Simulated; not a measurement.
# The cost of calculations on Sn16O31

The system is a supercell of composition Sn16O31 with a charge of +1 per cell. A run at the HSE06 level (47 atoms, 1×1×1 shifted k mesh) finished in 24 s, on one NVIDIA H100 GPU and 4 threads of an AMD EPYC 7R13 (Zen 3). Every run below took under a minute.

Cell: 47 atoms, edges of 9.538, 9.538 and 6.424 Å, angles of 90°, 12.43 Å³ per atom. Single points with forces, populations and analysis of states, run with an electronic-structure code. Settings: a 1×1×1 shifted k mesh; spin-polarised; symmetry off. Hardware for each run: one NVIDIA H100 GPU and 4 threads of an AMD EPYC 7R13 (Zen 3).

| Method | Basis | Gap (eV) | Largest force (eV/Å) | Net moment (μB) | Wall time |
| --- | --- | --- | --- | --- | --- |
| r²SCAN | PAW, 500 eV | 0.79 | 0.150 | 1.00 | 5.3 s |
| HSE06 | PAW, 420 eV | 1.30 | 0.132 | 1.00 | 24 s |

No cost ratio is given, since the runs differ in settings. At one k point in this cell, the results of HSE06 may be off.

The HSE06 run was launched with `dft run in.yaml --threads 4 --pin off --max-ram 38950MiB --runs-dir r --events-out ev --progress --plain --backend cuda --devices 0, --max-vram 37GiB`.

Each time is the wall time of a single run on a host shared with other jobs, which makes it rough. Other jobs may have used the GPU too. The times of the program are those of a development build of December 2026. With spin, its times can include a search for a lower state. Gaps lie between the cell's highest filled and lowest empty level on the k mesh. The 1×1×1 mesh is coarse, and a denser one would cost more. The results hold for the settings shown, and need not be converged.
